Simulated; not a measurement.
# Timings for BaMgO2: PBE, HSE06 and more

The system is a crystal of composition BaMgO2. A run at the HSE06 level (4 atoms, 6×6×6 k mesh) finished in 70 s, on 4 threads of an Arm Neoverse V2. Every run below took under five minutes.

Cell: 4 atoms, space group R-3m, edges of 6.123 Å, angles of 31.9°, 14.27 Å³ per atom. Single points with forces, stress and bands on a path, run with an electronic-structure code. Settings: no spin polarisation. Hardware for each run: 4 threads of an Arm Neoverse V2.

| Method | Basis | k mesh | Gap (eV) | Pressure (GPa) | Largest force (eV/Å) | Wall time |
| --- | --- | --- | --- | --- | --- | --- |
| PBE | PAW, 420 eV | 8×8×8 | 2.02 | 5.3 | 0.087 | 1.5 s |
| r²SCAN | PAW, 500 eV | 8×8×8 | 2.40 | 3.1 | 0.001 | 3.7 s |
| HSE06 | PAW, 420 eV | 6×6×6 | 3.31 | 2.1 | 0.164 | 70 s |

No ratio to PBE is drawn for r²SCAN or HSE06, since the runs differ in settings.

The HSE06 run was launched with `dft run input.yaml --threads 4 --pin off --max-ram 3686MiB --backend cpu --events-out ev --progress --plain --runs-dir out`.

Each time is the wall time of a single run on a host shared with other jobs, which makes it rough. The times of the program are those of a development build of December 2026. Gaps are read on the k mesh, which can miss the band edges. Results belong to these settings; their convergence is not shown here.
